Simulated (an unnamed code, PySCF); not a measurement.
# CH3P at 16 levels of theory: results, times and hardware

CH3P has 5 atoms, and is taken here with a charge of +1 and with spin multiplicity 2.

Neighbour distances: C–P 1.66 Å, P–H 1.41 Å, C–H 1.08 Å. Single points, computed with the unnamed code. Settings: STO-3G (17 functions); unrestricted. Each one ran with 1 thread of an Arm Neoverse V1.

| Method | Energy (hartree) | Correlation energy (hartree) | Wall time | Notes |
| --- | --- | --- | --- | --- |
| PBE | −376.33423 | – | 3.9 s |  |
| revPBE | −376.49081 | – | 3.6 s |  |
| r²SCAN | −376.52136 | – | 8.7 s |  |
| HF | −375.75592 | – | 0.22 s |  |
| B3LYP | −376.56673 | – | 3.3 s |  |
| PBE0 | −376.39287 | – | 3.6 s |  |
| ωB97M-V | −376.58630 | – | 25 s |  |
| B2PLYP | −376.35138 | – | 5.1 s | 6 frozen orbitals |
| MP2 | −375.83088 | −0.07496 | 0.24 s | 6 frozen orbitals |
| RPA@PBE | −375.92952 | −0.20471 | 6.0 s | 6 frozen orbitals |
| CCSD(T) | −375.86165 | −0.10573 | 0.32 s | 6 frozen orbitals |
| CCSDT | −375.86207 | −0.10615 | 0.75 s | 6 frozen orbitals |
| CCSDT(Q) | −375.86219 | −0.10627 | 0.97 s | 6 frozen orbitals |
| CCSDTQ | −375.86222 | −0.10630 | 21 s | 6 frozen orbitals |
| full CI | −375.87085 | – | 2.4 s | 6 frozen orbitals |

No ratio to PBE is drawn for the higher levels, because of different settings or searches for a lower state. CCSDTQ lies 0.57 millihartree below CCSD(T). The T1 diagnostic reaches 0.049, so coupled cluster is less dependable here than usual.

Another geometry was used too. Neighbour distances: C–P 1.70 Å, P–H 1.44 Å, C–H 1.10 Å. Single points, computed with PySCF 2.14.0 (with in-house routines). Settings: ma-def2-TZVP (94 functions); unrestricted. Hardware for each run: 1 thread of an Intel Xeon at 2.6 GHz.

| Method | Energy (hartree) | Correlation energy (hartree) | Notes |
| --- | --- | --- | --- |
| HF | −380.02210 | – | density fitting |
| ωB97X-D3(BJ) | −380.91624 | – | density fitting |
| MP2 | −380.26844 | −0.24632 | 6 frozen orbitals |
| CCSD(T) | −380.32463 | −0.30250 | 6 frozen orbitals |

No ratio to HF is drawn for ωB97X-D3(BJ), MP2 or CCSD(T), because of different settings or a very short run. ⟨S²⟩ of the unrestricted determinant reaches 0.98, against 0.75 for a pure spin state. MP2 gives 81 % of the correlation energy of CCSD(T). The T1 diagnostic reaches 0.070, so coupled cluster is less dependable here than usual.

The full CI/STO-3G run was launched with `dft run run.yaml --threads 1 --pin off --max-ram 2610MiB --events-out events.jsonl --progress --plain --runs-dir runs`.

Times are wall-clock times, each measured once on a host shared with other jobs, which makes it rough. The unnamed code was a development build of December 2026, and later builds may differ in speed. Unless noted, its times include a search for a lower state from other starts. The results hold for the settings shown, and need not be converged.
